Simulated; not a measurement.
# The cost of calculations on C2H5GeNa

C2H5GeNa (SMILES C[CH2][Ge][Na]) has 9 atoms, and is taken here as neutral and with spin multiplicity 3, which need not be its ground state. A run at the r²SCAN-D4/def2-SVP level (100 basis functions) finished in 6.3 s, on 2 threads of an Intel Xeon at 2.5 GHz (Skylake/Cascade Lake).

Neighbour distances: Na–Ge 2.77 Å, Ge–C 2.04 Å, C–C 1.52 Å, C–H 1.09 to 1.10 Å. Single points, run with an electronic-structure code. Settings: unrestricted. Hardware for each run: 2 threads of an Intel Xeon at 2.5 GHz (Skylake/Cascade Lake).
- r²SCAN-D4 (def2-SVP, 100 functions; no search from other starts): 6.3 s; energy −2318.00994 hartree
- HF (STO-3G, 42 functions): 0.69 s; energy −2289.24711 hartree

No cost ratio is given, since the runs differ in settings.

The r²SCAN-D4/def2-SVP run was launched with `dft run input.yaml --threads 2 --pin off --max-ram 4350MiB --events-out events.jsonl --progress --plain --runs-dir runs`.

Times are wall-clock times, each measured once on a host shared with other jobs, which makes it rough. The times of the program are those of a development build of December 2026. Unless noted, its times include a search for a lower state from other starts. The results hold for the settings shown, and need not be converged.
